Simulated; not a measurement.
The cost of calculations on Li2TlPb

The system is a crystal of composition Li2TlPb. A relaxation of cell and atoms at the r²SCAN level (4 atoms, 12×12×12 k mesh) finished in 47 s, on 1 thread of an Intel Xeon Platinum 8259CL (Cascade Lake).

Starting cell: 4 atoms, space group Fm-3m, edges of 4.936 Å, angles of 60°, 21.26 Å³ per atom. Relaxations of cell and atoms, computed with an electronic-structure code. Settings: a 12×12×12 k mesh; no spin polarisation.

Method  Basis        Relaxed volume (Å³/atom)  Gap (eV)  Wall time  Hardware
PBE     PAW, 420 eV  22.05                     none      24 s       1 thread, AMD EPYC 7R43 (Zen 3)
r²SCAN  PAW, 500 eV  21.36                     none      47 s       1 thread, Intel Xeon Platinum 8259CL (Cascade Lake)

No ratio is drawn from the two times, since the runs differ in hardware and settings.

The r²SCAN run was launched with:
    dft run input.yaml --threads 1 --pin off --max-ram 2560MiB --backend cpu --events-out ev --progress --plain --runs-dir out

Each time is the wall time of a single run on a host shared with other jobs, which makes it rough. The program was a development build of December 2026, and later builds may differ in speed. The results hold for the settings shown, and need not be converged.
